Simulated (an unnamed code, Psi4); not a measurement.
# The cost of calculations on C2HF5

C2HF5 has 8 atoms, and is taken here with a charge of +1 and with spin multiplicity 2. A run at the CCSD(T)/cc-pVDZ level (103 basis functions) took 7.9 min in the unnamed code, on 1 thread of an Arm Neoverse V1.

Neighbour distances: C–F 1.32 to 1.34 Å, C–C 1.53 Å, C–H 1.09 Å. Single points, run with the unnamed code. Settings: cc-pVDZ (103 functions); unrestricted. Each one ran with 1 thread of an Arm Neoverse V1.

| Method | Energy (hartree) | Correlation energy (hartree) | Wall time | Notes |
| --- | --- | --- | --- | --- |
| BLYP | −575.53897 | – | 21 s |  |
| PBE | −575.05550 | – | 22 s |  |
| r²SCAN | −575.35940 | – | 41 s |  |
| HF | −573.03016 | – | 23 s |  |
| B3LYP | −575.57731 | – | 21 s |  |
| PBE0 | −575.03126 | – | 20 s |  |
| ωB97M-V | −575.44098 | – | 3.5 min |  |
| MP2 | −574.24824 | −1.21809 | 24 s | 7 frozen orbitals |
| CCSD(T) | −574.29060 | −1.26044 | 7.9 min | 7 frozen orbitals |

No ratio to PBE is drawn for the higher levels, because of different settings or searches for a lower state. MP2 gives 97 % of the correlation energy of CCSD(T).

The geometry is the same as above. Single points, computed with Psi4 1.11. Settings: cc-pVDZ (103 functions); unrestricted.

| Method | Energy (hartree) | Correlation energy (hartree) | Notes |
| --- | --- | --- | --- |
| SVWN5 | −571.76912 | – |  |
| r²SCAN | −575.35940 | – | also forces |
| HF | −573.03016 | – |  |
| ωB97X-V | −575.39462 | – |  |
| B2PLYP | −575.14404 | – | 7 frozen orbitals; density fitting for correlation |
| MP2 | −574.24824 | −1.21809 | 7 frozen orbitals |
| MP3 | −574.23564 | −1.20548 | 7 frozen orbitals |

The CCSD(T) run was launched with `dft run run.yaml --threads 1 --pin off --max-ram 3480MiB --events-out events.jsonl --progress --plain --runs-dir runs`.

Each time is the wall time of a single run on a host shared with other jobs, which makes it rough. The times of the unnamed code are those of a development build of December 2026. Unless noted, its times include a search for a lower state from other starts. The results hold for the settings shown, and need not be converged.
